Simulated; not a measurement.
Timings for LiSrGaF6: PBE and r²SCAN

The system is a crystal of composition LiSrGaF6. A run at the r²SCAN level (18 atoms, 5×5×3 k mesh) finished in 44 s, on 1 thread of an Intel Xeon Platinum 8259CL (Cascade Lake). Every run below took under a minute.

Cell: 18 atoms, space group P-31c, edges of 5.232, 5.232 and 10.468 Å, angles of 90°, 90° and 120°, 13.79 Å³ per atom. Single points with forces, stress, populations and field gradients, computed with an electronic-structure code. Settings: a 5×5×3 k mesh; no spin polarisation. Each one ran with 1 thread of an Intel Xeon Platinum 8259CL (Cascade Lake).

Method  Basis        Gap (eV)  Pressure (GPa)  Largest force (eV/Å)  Wall time  Notes
PBE     PAW, 420 eV  6.36      0.2             0.026                 26 s       also fields on a grid
r²SCAN  PAW, 500 eV  7.17      −3.8            0.404                 44 s

No cost ratio is given, since the runs differ in settings.

The r²SCAN run was launched with:
    dft run input.yaml --threads 1 --pin off --max-ram 2560MiB --backend cpu --events-out ev --progress --plain --runs-dir out

Times are wall-clock times, each measured once on a shared host, where other jobs can slow it. The times of the program are those of a development build of December 2026. Gaps are read on the k mesh, which can miss the band edges. The results hold for the settings shown, and need not be converged.
